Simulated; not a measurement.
# C3HO at 2 levels of theory: results, times and hardware

C3HO (SMILES [C-]#CC=O) has 5 atoms, and is taken here with a charge of −1 and with spin multiplicity 3, which need not be its ground state. A run at the PBE0/def2-TZVPD level (160 basis functions) finished in 1.9 min, on 1 thread of an Intel Xeon at 2.5 GHz (Skylake/Cascade Lake). Every run below took under five minutes.

Neighbour distances: C–O 1.24 Å, C–C 1.26 to 1.41 Å, C–H 1.13 Å. Single point, computed with an electronic-structure code. Settings: def2-TZVPD (160 functions); unrestricted. PBE0 took 1.9 min on 1 thread of an Intel Xeon at 2.5 GHz (Skylake/Cascade Lake). Result: energy −189.80343 hartree.

Another geometry was used too. Neighbour distances: C–O 1.24 Å, C–C 1.25 to 1.39 Å, C–H 1.14 Å. Single point, run with an electronic-structure code. Settings: def2-SVPD (91 functions); unrestricted; no search from other starts. r²SCAN-D4 took 6.3 s on 1 thread of an Intel Xeon at 2.5 GHz (Skylake/Cascade Lake). Result: energy −189.72217 hartree.

The PBE0/def2-TZVPD run was launched with `dft run input.yaml --threads 1 --pin off --max-ram 2610MiB --events-out events.jsonl --progress --plain --runs-dir runs`.

Times are wall-clock times, each measured once on a shared host, where other jobs can slow it. The times of the program are those of a development build of December 2026. Unless noted, its times include a search for a lower state from other starts. The results hold for the settings shown, and need not be converged.
